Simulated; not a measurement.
# Timings for CH2AlCuFI: HF and r²SCAN

CH2AlCuFI has 7 atoms, and is taken here as neutral and with spin multiplicity 1. A run at the r²SCAN-D4/def2-SVP level (113 basis functions) finished in 3.9 s, on 2 threads of an Arm Neoverse V1.

Neighbour distances include: Al–I 2.87 Å, C–I 2.29 Å, Cu–Al 2.43 Å, Cu–C 2.02 Å. No bond of normal length joins CHAlCuI and HF, which come within 2.66 Å. Single points, run with an electronic-structure code. Each run used 2 threads of an Arm Neoverse V1.
- r²SCAN-D4 (def2-SVP, 113 functions; no search from other starts; core potential): 3.9 s; energy −2319.33483 hartree
- HF (STO-3G, 66 functions): 12 s; energy −8846.50003 hartree

No cost ratio is given, since the runs differ in settings.

The r²SCAN-D4/def2-SVP run was launched with `dft run input.yaml --threads 2 --pin off --max-ram 4350MiB --events-out events.jsonl --progress --plain --runs-dir runs`.

Times are wall-clock times, each measured once on a host shared with other jobs, which makes it rough. The times of the program are those of a development build of December 2026. Unless noted, its times include a search for a lower state from other starts. The results hold for the settings shown, and need not be converged.
